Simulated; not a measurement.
C5H8OSe at 2 levels of theory: results, times and hardware

C5H8OSe (SMILES COC1[Se]C=C1C) has 15 atoms, and is taken here as neutral and with spin multiplicity 1. A run at the r²SCAN-D4/def2-SVP level (156 basis functions) needed 2.8 s, on 4 threads of an Arm Neoverse V1. Every run below took under ten seconds.

Neighbour distances: C–Se 1.91 to 2.08 Å, C–O 1.36 to 1.41 Å, C–C 1.33 to 1.51 Å, C–H 1.07 to 1.10 Å. Single points, computed with an electronic-structure code. Each one ran with 4 threads of an Arm Neoverse V1.

Method     Basis                     Energy (hartree)  Wall time  Notes
r²SCAN-D4  def2-SVP (156 functions)  −2671.40899       2.8 s      no search from other starts
HF         STO-3G (56 functions)     −2639.03077       0.28 s

No cost ratio is given, since the runs differ in settings.

The r²SCAN-D4/def2-SVP run was launched with:
    dft run input.yaml --threads 4 --pin off --max-ram 7830MiB --events-out events.jsonl --progress --plain --runs-dir runs

Times are wall-clock times, each measured once on a shared host, where other jobs can slow it. The program was a development build of December 2026, and later builds may differ in speed. Unless noted, its times include a search for a lower state from other starts. Results belong to these settings; their convergence is not shown here.
